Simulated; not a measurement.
# C10H10Cl2W: results and run times by method

C10H10Cl2W (SMILES [Cl][W]12345678([Cl])([CH]9[CH]1[CH]2[CH]3[CH]94)[CH]1[CH]5[CH]6[CH]7[CH]18) has 23 atoms, and is taken here as neutral and with spin multiplicity 1. A run at the CCSD(T)/def2-TZVPP level (590 basis functions) finished in 98 s, on one NVIDIA H100 GPU and 11 threads of an AMD EPYC 7R13 (Zen 3). Every run below took under five minutes.

Neighbour distances: W–Cl 2.44 Å, W–C 2.23 to 2.38 Å, C–C 1.40 to 1.43 Å, C–H 1.07 to 1.08 Å. Single points, run with an electronic-structure code. Settings: core potential. Each one ran with one NVIDIA H100 GPU and 11 threads of an AMD EPYC 7R13 (Zen 3).

| Method | Basis | Energy (hartree) | Correlation energy (hartree) | HOMO–LUMO gap (eV) | Dipole (D) | Wall time | Notes |
| --- | --- | --- | --- | --- | --- | --- | --- |
| BLYP-D4 | def2-TZVPP (590 functions) | −1374.70844 | – | 2.15 | – | 2.2 s |  |
| revPBE-D4 | def2-TZVPP (590 functions) | −1374.75077 | – | 2.14 | – | 2.2 s |  |
| B97M-V | def2-TZVPP (590 functions) | −1374.66920 | – | 2.58 | – | 3.4 s |  |
| r²SCAN-D4 | def2-TZVPP (590 functions) | −1374.63884 | – | 2.47 | 6.12 | 3.1 s | also forces |
| CAM-B3LYP-D4 | def2-TZVPP (590 functions) | −1374.63035 | – | 6.46 | – | 2.9 s |  |
| HSE06-D4 | def2-TZVPP (590 functions) | −1374.09180 | – | 3.30 | – | 2.8 s |  |
| PBE0-D4 | def2-TZVPP (590 functions) | −1374.13211 | – | 4.06 | – | 2.3 s |  |
| B2PLYP | def2-TZVPP (590 functions) | −1374.14961 | – | – | – | 4.1 s | 20 frozen orbitals |
| MP2 | def2-QZVPP (1091 functions) | −1372.91874 | −2.75085 | – | – | 8.5 s | 20 frozen orbitals |
| RPA@PBE | def2-TZVPP (590 functions) | −1373.84239 | −3.86136 | – | – | 4.7 s | 20 frozen orbitals |
| CCSD(T) | def2-TZVPP (590 functions) | −1372.80664 | −2.68140 | – | – | 98 s | 20 frozen orbitals |

No ratio to BLYP-D4/def2-TZVPP is drawn for the higher levels, because of different settings or a GPU on a shared host.

The CCSD(T)/def2-TZVPP run was launched with `dft run in.yaml --threads 11 --pin off --events-out ev --progress --plain --max-ram 166912MiB --backend cuda --devices 0, --max-vram 75GiB`.

Times are wall-clock times, each measured once on a shared host, where other jobs can slow it. The program was a development build of December 2026, and later builds may differ in speed. Unless noted, its times include a search for a lower state from other starts. The results hold for the settings shown, and need not be converged.
